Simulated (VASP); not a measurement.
# Timings for Na2Ag4Cl6: PBEsol and HSE06

The system is an interface cell of composition Na2Ag4Cl6. A run at the HSE06 level (12 atoms, 4×4×1 k mesh) needed 11 min in VASP, with 4 MPI ranks on an AMD EPYC 7R13 (Zen 3).

Cell: 12 atoms, edges of 3.852, 3.852 and 16.573 Å, angles of 90°. Single points with forces and stress, computed with VASP 6.6.1. Settings: plane waves to 400 eV with PAW (Ag, Cl, Na_pv); no spin polarisation.
- PBEsol (6×6×1 mesh): 96 s with 1 MPI rank on an Intel Xeon; gap 1.10 eV, largest force 0.004 eV/Å
- HSE06 (4×4×1 mesh; PRECFOCK = Fast; also fields on a grid): 11 min with 4 MPI ranks on an AMD EPYC 7R13 (Zen 3); gap 2.75 eV, largest force 0.151 eV/Å

No cost ratio is given, since the runs differ in hardware and settings. The time of HSE06 includes a first step with PBE, which took 29 s. A busy host probably lengthened the run of HSE06.

Each step of the HSE06 run was launched with `mpirun -np 4 vasp_std > vasp.out`.

Times are wall-clock times, each measured once on a shared host, where other jobs can slow it. Gaps lie between the cell's highest filled and lowest empty level on the k mesh. The results hold for the settings shown, and need not be converged.
